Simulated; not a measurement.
AuI2 at 9 levels of theory: results, times and hardware

AuI2 has 3 atoms, and is taken here with a charge of −1 and with spin multiplicity 5, which need not be its ground state. A run at the RPA@PBE/def2-TZVPD level (161 basis functions) needed 38 s, on 4 threads of an Arm Neoverse V1, building on an earlier run. Every run below took under five minutes.

Neighbour distances: Au–I 2.74 Å. Single points, run with an electronic-structure code. Settings: def2-TZVPD (161 functions); unrestricted; no search from other starts; core potential; started from an earlier run. Each run used 4 threads of an Arm Neoverse V1.

Method     Energy (hartree)  Correlation energy (hartree)  Wall time  Notes
BLYP-D4    −730.99611        –                             14 s
PBE-D4     −731.13539        –                             18 s
B97M-V     −731.05625        –                             50 s
r²SCAN-D4  −731.39460        –                             1.8 min
HF         −728.04982        –                             9.0 s
PBE0-D4    −731.11862        –                             37 s
ωB97M-V    −730.94638        –                             68 s
PBE-QIDH   −730.60751        –                             18 s       8 frozen orbitals
RPA@PBE    −729.79518        −1.84112                      38 s       8 frozen orbitals

No ratio to PBE-D4 is drawn for the higher levels, because of a start from an earlier run. The highest filled level lies above zero in at least one run, where the extra charge is then held only by the finite basis.

The RPA@PBE run was launched with:
    dft run in.yaml --threads 4 --pin off --events-out ev --progress --plain --max-ram 3916MiB

Times are wall-clock times, each measured once on a shared host, where other jobs can slow it. The program was a development build of December 2026, and later builds may differ in speed. The results hold for the settings shown, and need not be converged.
